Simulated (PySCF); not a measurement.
# Timings for C4H8BOPSi: KT3 and PBE0

C4H8BOPSi (SMILES BP[SiH2]c1ccco1) has 16 atoms, and is taken here as neutral and with spin multiplicity 1. An NMR calculation at the PBE0/pcSseg-1 level (190 basis functions) needed 28 s in PySCF, on 1 thread of an Arm Neoverse V1. Every run below took under a minute.

Neighbour distances include: Si–P 2.22 Å, B–P 1.83 Å, Si–C 1.87 Å, C–O 1.33 to 1.35 Å. NMR calculations, computed with PySCF 2.14.0 (with in-house routines). Settings: density fitting. Each run used 1 thread of an Arm Neoverse V1.

| Method | Basis | Mean C shielding (ppm) | Mean H shielding (ppm) | HOMO–LUMO gap (eV) | Wall time | Notes |
| --- | --- | --- | --- | --- | --- | --- |
| KT3 | def2-SVPD (235 functions) | 73.8 | 25.41 | 3.28 | 49 s |  |
| PBE0 | pcSseg-1 (190 functions) | 49.1 | 25.15 | 5.14 | 28 s | also field gradients |

No cost ratio is given, since the runs differ in settings.

Times are wall-clock times, each measured once on a shared host, where other jobs can slow it. Results belong to these settings; their convergence is not shown here.
